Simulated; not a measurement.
# Timings for W8OF47: PBE and r²SCAN

The system is a supercell of composition W8OF47 with a charge of −1 per cell. A run at the r²SCAN level (56 atoms, 3×3×3 k mesh) finished in 5.1 min, on 4 threads of an Intel Xeon Platinum 8259CL (Cascade Lake). Every run below took under ten minutes.

Starting cell: 56 atoms, edges of 9.876, 10.616 and 12.688 Å, angles of 49.2°, 54.4° and 76.4°, 14.20 Å³ per atom. Relaxation of the atoms, run with an electronic-structure code. Further output: populations, fields on a grid and field gradients. Settings: plane waves to 420 eV with PAW; a 3×3×3 k mesh; no spin polarisation. PBE took 9.3 min on 4 threads of an Intel Xeon Platinum 8259CL (Cascade Lake). Result: gap 2.26 eV.

Cell: 56 atoms, edges of 9.876, 10.616 and 12.688 Å, angles of 49.2°, 54.4° and 76.4°, 14.20 Å³ per atom. Its atoms' positions may differ from those above. Single point with forces, stress, populations, fields on a grid and field gradients, computed with an electronic-structure code. Settings: plane waves to 500 eV with PAW; a 3×3×3 k mesh; no spin polarisation. r²SCAN took 5.1 min on 4 threads of an Intel Xeon Platinum 8259CL (Cascade Lake). Result: gap 2.61 eV, largest force 0.831 eV/Å.

The forces show that the atoms are well away from equilibrium.

The r²SCAN run was launched with `dft run input.yaml --threads 4 --pin off --max-ram 8192MiB --backend cpu --events-out ev --progress --plain --runs-dir out`.

Each time is the wall time of a single run on a shared host, where other jobs can slow it. The times of the program are those of a development build of December 2026. Gaps lie between the cell's highest filled and lowest empty level on the k mesh. The results hold for the settings shown, and need not be converged.
